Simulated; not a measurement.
# What PBE and HSE06 cost for OsAsP

The system is a crystal of composition OsAsP. A run at the HSE06 level (6 atoms, 4×6×4 k mesh) took 99 s, on 4 threads of an Intel Xeon 6975P-C (Granite Rapids).

Cell: 6 atoms, space group P2/m, edges of 5.266, 2.994 and 6.065 Å, angles of 90°, 91.8° and 90°, 15.93 Å³ per atom. Single points with forces and stress, computed with an electronic-structure code. Settings: no spin polarisation.

| Method | Basis | k mesh | Gap (eV) | Pressure (GPa) | Largest force (eV/Å) | Wall time | Hardware | Notes |
| --- | --- | --- | --- | --- | --- | --- | --- | --- |
| PBE | PAW, 420 eV | 6×8×4 | 0.72 | 3.3 | 0.192 | 3.6 s | 4 threads, Intel Xeon 6975P-C (Granite Rapids) | also bands on a path and fields on a grid |
| r²SCAN | PAW, 500 eV | 4×6×4 | 0.78 | 0.0 | 0.002 | 11 s | 4 threads, Arm Neoverse N1 |  |
| HSE06 | PAW, 420 eV | 4×6×4 | 1.17 | −3.2 | 0.074 | 99 s | 4 threads, Intel Xeon 6975P-C (Granite Rapids) | also bands on a path |
| PBE0 | PAW, 420 eV | 4×6×4 | 1.81 | −3.3 | 0.090 | 96 s | 4 threads, Intel Xeon 6975P-C (Granite Rapids) | also bands on a path |

No ratio to PBE is drawn for r²SCAN, HSE06 or PBE0, since the runs differ in hardware or settings.

Starting cell: 6 atoms, space group P2/m, edges of 5.305, 3.001 and 6.099 Å, angles of 90°, 92° and 90°, 16.17 Å³ per atom. Relaxations of cell and atoms, computed with an electronic-structure code. Settings: a 4×8×4 k mesh; no spin polarisation. Each run used 4 threads of an Intel Xeon 6975P-C (Granite Rapids).

| Method | Basis | Relaxed volume (Å³/atom) | Gap (eV) | Wall time |
| --- | --- | --- | --- | --- |
| PBEsol | PAW, 420 eV | 15.68 | 0.70 | 12 s |
| r²SCAN | PAW, 500 eV | 15.93 | 0.86 | 19 s |

No ratio is drawn from the two times, since the runs differ in settings.

The HSE06 run was launched with `dft run input.yaml --threads 4 --pin off --max-ram 5529MiB --backend cpu --events-out ev --progress --plain --runs-dir out`.

Each time is the wall time of a single run on a host shared with other jobs, which makes it rough. The times of the program are those of a development build of December 2026. Gaps are read on the k mesh, which can miss the band edges. Results belong to these settings; their convergence is not shown here.
